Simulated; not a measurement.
# C2H12HfN4: results and run times by method

C2H12HfN4 has 19 atoms, and is taken here as neutral and with spin multiplicity 1. A run at the CCSD(T)/def2-TZVPP level finished in 22 s, on one NVIDIA H100 GPU and 2 threads of an AMD EPYC 7R13 (Zen 3). Every run below took under a minute.

Neighbour distances include: Hf–N 2.05 to 2.06 Å, Hf–C 2.95 Å, C–N 1.44 Å, N–H 1.02 Å. Single points, computed with an electronic-structure code. Settings: def2-TZVPP; core potential.

| Method | Energy (hartree) | Dipole (D) | Wall time | Hardware | Notes |
| --- | --- | --- | --- | --- | --- |
| LDA | −348.05245 | 0.28 | 3.5 s | 8 threads, Intel Xeon Platinum 8375C (Ice Lake) | also forces |
| PBE-D4 | −350.39568 | 0.29 | 4.4 s | 8 threads, Intel Xeon Platinum 8375C (Ice Lake) | also forces |
| B97M-V | −350.71496 | 0.36 | 13 s | 8 threads, Intel Xeon Platinum 8375C (Ice Lake) | also forces |
| r²SCAN-D4 | −350.59797 | 0.29 | 7.0 s | 8 threads, Intel Xeon Platinum 8375C (Ice Lake) | also forces |
| B3LYP-D4 | −350.79823 | 0.30 | 8.2 s | 8 threads, Intel Xeon Platinum 8375C (Ice Lake) | also forces |
| PBE0-D4 | −350.38464 | 0.30 | 9.2 s | 8 threads, Intel Xeon Platinum 8375C (Ice Lake) | also forces |
| ωB97M-V | −350.52505 | 0.33 | 19 s | 8 threads, Intel Xeon Platinum 8375C (Ice Lake) | also forces |
| B2PLYP | −350.39013 | – | 13 s | 8 threads, Intel Xeon Platinum 8375C (Ice Lake) |  |
| MP2 | −349.82531 | – | 8.6 s | 8 threads, Intel Xeon Platinum 8375C (Ice Lake) |  |
| CCSD(T) | −349.93443 | – | 22 s | 1 × NVIDIA H100 + 2 threads, AMD EPYC 7R13 (Zen 3) |  |

At the same numerical settings on the same kind of machine, r²SCAN-D4 took about 1.6 times as long as PBE-D4, and ωB97M-V about 4.3 times. No ratio to PBE-D4 is drawn for B2PLYP, MP2 or CCSD(T), since the runs differ in hardware or settings.

The MP2 run was launched with `dft run input.yaml --threads 8 --pin off --max-ram 18432MiB --backend cpu --events-out ev --progress --plain --runs-dir out`.

Times are wall-clock times, each measured once on a shared host, where other jobs can slow it. Other jobs may have used the GPU too. The times of the program are those of a development build of December 2026. Unless noted, its times include a search for a lower state from other starts. The results hold for the settings shown, and need not be converged.
